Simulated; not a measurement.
# C2H8AlF at 2 levels of theory: results, times and hardware

C2H8AlF has 12 atoms, and is taken here as neutral and with spin multiplicity 1. A geometry optimisation at the PBE0/6-31G* level (80 basis functions) took 81 s, on 1 thread of an Arm Neoverse V1. Every run below took under five minutes.

Neighbour distances at the start: Al–C 1.96 Å, Al–H 1.58 Å, F–H 0.93 Å, C–H 1.10 Å. No bond of normal length joins C2H7Al and HF, which come within 1.86 Å. Geometry optimisation, run with an electronic-structure code. Settings: 6-31G* (80 functions). PBE0 took 81 s on 1 thread of an Arm Neoverse V1. Result: energy −423.01960 hartree, dipole 1.76 D.

Neighbour distances at the start: Al–C 1.96 Å, Al–H 1.58 Å, F–H 0.94 Å, C–H 1.11 Å. No bond of normal length joins C2H7Al and HF, which come within 1.86 Å. Geometry optimisation, computed with an electronic-structure code. Settings: def2-SVP (100 functions). PBE-D4 took 46 s on 2 threads of an Intel Xeon Platinum 8259CL (Cascade Lake). Result: energy −422.78830 hartree, dipole 1.85 D.

The PBE0/6-31G* run was launched with `dft run input.yaml --threads 1 --pin off --max-ram 2048MiB --backend cpu --events-out ev --progress --plain --runs-dir out`.

Times are wall-clock times, each measured once on a shared host, where other jobs can slow it. The times of the program are those of a development build of December 2026. Unless noted, its times include a search for a lower state from other starts. Results belong to these settings; their convergence is not shown here.
